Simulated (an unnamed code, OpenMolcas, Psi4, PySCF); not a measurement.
# How long does CCSD(T) take for LiF?

LiF (SMILES [Li][F]) has 2 atoms, and is taken here as neutral and with spin multiplicity 3, which need not be its ground state. A run at the CCSD(T)/cc-pVTZ level (60 basis functions) needed 3.9 s in the unnamed code, on 1 thread of an Arm Neoverse V2.

Neighbour distances: Li–F 1.56 Å. Single points, run with the unnamed code. Settings: unrestricted.

| Method | Basis | Energy (hartree) | Correlation energy (hartree) | Wall time | Hardware | Notes |
| --- | --- | --- | --- | --- | --- | --- |
| BLYP | cc-pVTZ (60 functions) | −107.20875 | – | 6.3 s | 1 thread, Arm Neoverse V2 |  |
| PBE | cc-pVTZ (60 functions) | −107.09728 | – | 6.0 s | 1 thread, Arm Neoverse V2 |  |
| r²SCAN | cc-pVTZ (60 functions) | −107.17317 | – | 9.6 s | 1 thread, Arm Neoverse V2 |  |
| HF | cc-pVTZ (60 functions) | −106.80728 | – | 0.78 s | 1 thread, Arm Neoverse V2 |  |
| B3LYP | cc-pVTZ (60 functions) | −107.22956 | – | 3.3 s | 1 thread, Arm Neoverse V2 |  |
| HSE06 | cc-pVTZ (60 functions) | −107.10432 | – | 3.9 s | 1 thread, Arm Neoverse V2 |  |
| PBE0 | cc-pVTZ (60 functions) | −107.10944 | – | 2.5 s | 1 thread, Arm Neoverse V2 |  |
| B2PLYP | cc-pVTZ (60 functions) | −107.15893 | – | 4.2 s | 1 thread, Arm Neoverse V2 | 1 frozen orbital |
| MP2 | cc-pVTZ (60 functions) | −107.02107 | −0.21379 | 0.93 s | 1 thread, Arm Neoverse V2 | 1 frozen orbital |
| RPA@PBE | cc-pVTZ (60 functions) | −107.18169 | −0.38492 | 9.3 s | 1 thread, Arm Neoverse V2 | 1 frozen orbital |
| CCSD(T) | cc-pVTZ (60 functions) | −107.03925 | −0.23197 | 3.9 s | 1 thread, Arm Neoverse V2 | 1 frozen orbital |
| CCSDT | STO-3G (10 functions) | −105.32087 | −0.00586 | 0.78 s | 1 thread, Arm Neoverse V1 | 1 frozen orbital |
| CCSDT(Q) | STO-3G (10 functions) | −105.32088 | −0.00587 | 1.8 s | 1 thread, Arm Neoverse V1 | 1 frozen orbital |
| CCSDTQ | STO-3G (10 functions) | −105.32087 | −0.00586 | 27 s | 1 thread, Arm Neoverse V1 | 1 frozen orbital |
| full CI | STO-3G (10 functions) | −105.32087 | – | 0.56 s | 1 thread, Arm Neoverse V1 | 1 frozen orbital |

No ratio to PBE/cc-pVTZ is drawn for the higher levels, because of different hardware or settings or searches for a lower state. MP2/cc-pVTZ gives 92 % of the correlation energy of CCSD(T)/cc-pVTZ.

The geometry is the same as above. Single points, run with Psi4 1.11. Settings: cc-pVTZ (60 functions); unrestricted. Hardware for each run: 1 thread of an Intel Xeon at 2.5 GHz (Skylake/Cascade Lake).

| Method | Energy (hartree) | Correlation energy (hartree) | Dipole (D) | Notes |
| --- | --- | --- | --- | --- |
| revPBE | −107.18371 | – | 2.62 | also forces |
| r²SCAN | −107.17318 | – | 2.84 | also forces |
| HF | −106.80728 | – | 3.42 | also forces |
| PBE0 | −107.10944 | – | 2.74 | also forces |
| B2PLYP | −107.15893 | – | – | 1 frozen orbital; density fitting for correlation |
| MP2 | −107.02107 | −0.21379 | – | 1 frozen orbital |
| MP3 | −107.03350 | −0.22622 | – | 1 frozen orbital |
| CCSD(T) | −107.03925 | −0.23197 | – | 1 frozen orbital |

MP2 gives 92 % of the correlation energy of CCSD(T).

The geometry is the same as above. Single points, computed with PySCF 2.14.0. Settings: cc-pVTZ (60 functions); unrestricted. Each run used 1 thread of an Arm Neoverse V1.

| Method | Energy (hartree) | Correlation energy (hartree) | Dipole (D) | Notes |
| --- | --- | --- | --- | --- |
| revPBE | −107.18399 | – | 2.63 |  |
| r²SCAN | −107.17349 | – | 2.86 |  |
| B3LYP | −107.22989 | – | 2.56 |  |
| B2PLYP | −107.15937 | – | – | 1 frozen orbital |
| CCSD(T) | −107.03997 | −0.23233 | – | 1 frozen orbital |

The geometry is the same as above. Single points, computed with OpenMolcas 26.06. Settings: cc-pVTZ (60 functions). Each one ran with 1 thread of an Arm Neoverse V1.

| Method | Energy (hartree) | Dipole (D) | Notes |
| --- | --- | --- | --- |
| PBE | −107.09728 | 2.49 | unrestricted |
| r²SCAN | −107.17318 | 2.84 | unrestricted |
| HF | −106.80728 | 3.42 | unrestricted |
| PBE0 | −107.10944 | 2.74 | unrestricted |
| CCSD(T) | −107.03919 | – | 1 frozen orbital; restricted open-shell |

The CCSD(T)/cc-pVTZ (unnamed code) run was launched with `dft run input.yaml --threads 1 --pin off --max-ram 3480MiB --events-out events.jsonl --progress --plain --runs-dir runs`.

Times are wall-clock times, each measured once on a shared host, where other jobs can slow it. The times of the unnamed code are those of a development build of December 2026. Unless noted, its times include a search for a lower state from other starts. The results hold for the settings shown, and need not be converged.
